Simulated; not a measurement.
# The cost of calculations on SiHS2

SiHS2 has 4 atoms, and is taken here with a charge of −1 and with spin multiplicity 1. A run at the CCSD(T)/def2-TZVPPD level (167 basis functions) needed 17 s, on 2 threads of an Arm Neoverse V1. Every run below took under a minute.

Neighbour distances: Si–S 2.03 to 2.26 Å, S–H 1.35 Å. Single points, run with an electronic-structure code. Settings: def2-TZVPPD (167 functions). Each one ran with 2 threads of an Arm Neoverse V1.

| Method | Energy (hartree) | Correlation energy (hartree) | HOMO–LUMO gap (eV) | Wall time | Notes |
| --- | --- | --- | --- | --- | --- |
| PBE-D4 | −1086.14474 | – | – | 1.7 s |  |
| r²SCAN-D4 | −1086.54351 | – | – | 3.7 s |  |
| B3LYP-D4 | −1086.68790 | – | – | 3.0 s |  |
| PBE0-D4 | −1086.22844 | – | 4.03 | 2.4 s |  |
| ωB97M-V | −1086.56483 | – | – | 8.0 s |  |
| CCSD(T) | −1085.23101 | −0.53329 | – | 17 s | 15 frozen orbitals |

With matching settings and hardware, r²SCAN-D4 took about 2.2 times as long as PBE-D4, ωB97M-V about 4.7 times and CCSD(T) about 10 times.

The CCSD(T) run was launched with `dft run in.yaml --threads 2 --pin off --events-out ev --progress --plain --max-ram 4352MiB`.

Times are wall-clock times, each measured once on a host shared with other jobs, which makes it rough. The program was a development build of December 2026, and later builds may differ in speed. Unless noted, its times include a search for a lower state from other starts. The results hold for the settings shown, and need not be converged.
